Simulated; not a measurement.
# C4H6FN at 8 levels of theory: results, times and hardware

C4H6FN (SMILES C=NC=CCF) has 12 atoms, and is taken here as neutral and with spin multiplicity 1. A run at the CCSD(T)/def2-TZVPP level (270 basis functions) finished in 3.8 min, on 4 threads of an Arm Neoverse V2.

Neighbour distances: C–F 1.38 Å, C–N 1.27 to 1.39 Å, C–C 1.33 to 1.48 Å, C–H 1.09 to 1.10 Å. Single points, computed with an electronic-structure code. Each run used 4 threads of an Arm Neoverse V2.

| Method | Basis | Energy (hartree) | Correlation energy (hartree) | HOMO–LUMO gap (eV) | Dipole (D) | Wall time | Notes |
| --- | --- | --- | --- | --- | --- | --- | --- |
| PBE-D4 | def2-TZVPP (270 functions) | −310.34288 | – | 3.92 | 0.30 | 2.2 s | also forces |
| r²SCAN-D4 | def2-TZVPP (270 functions) | −310.53494 | – | 4.31 | 0.27 | 4.1 s | also forces |
| PBE0-D4 | def2-TZVPP (270 functions) | −310.35696 | – | 5.97 | – | 2.4 s |  |
| ωB97M-V | def2-TZVPP (270 functions) | −310.58368 | – | 10.20 | 0.22 | 9.0 s | also forces |
| ωB97X-V | def2-TZVPP (270 functions) | −310.60155 | – | 10.37 | – | 6.5 s |  |
| B2PLYP | def2-TZVPP (270 functions) | −310.46401 | – | – | – | 5.5 s | 6 frozen orbitals |
| MP2 | def2-QZVPP (522 functions) | −310.11006 | −1.17101 | – | – | 24 s | 6 frozen orbitals |
| CCSD(T) | def2-TZVPP (270 functions) | −310.10029 | −1.17488 | – | – | 3.8 min | 6 frozen orbitals |

On like hardware and at like settings, r²SCAN-D4/def2-TZVPP took about 1.8 times as long as PBE-D4/def2-TZVPP, and ωB97M-V/def2-TZVPP about 4.1 times. No ratio to PBE-D4/def2-TZVPP is drawn for the other higher levels, since the runs differ in settings.

The CCSD(T)/def2-TZVPP run was launched with `dft run in.yaml --threads 4 --pin off --events-out ev --progress --plain --max-ram 10444MiB`.

Each time is the wall time of a single run on a shared host, where other jobs can slow it. The program was a development build of December 2026, and later builds may differ in speed. Unless noted, its times include a search for a lower state from other starts. The results hold for the settings shown, and need not be converged.
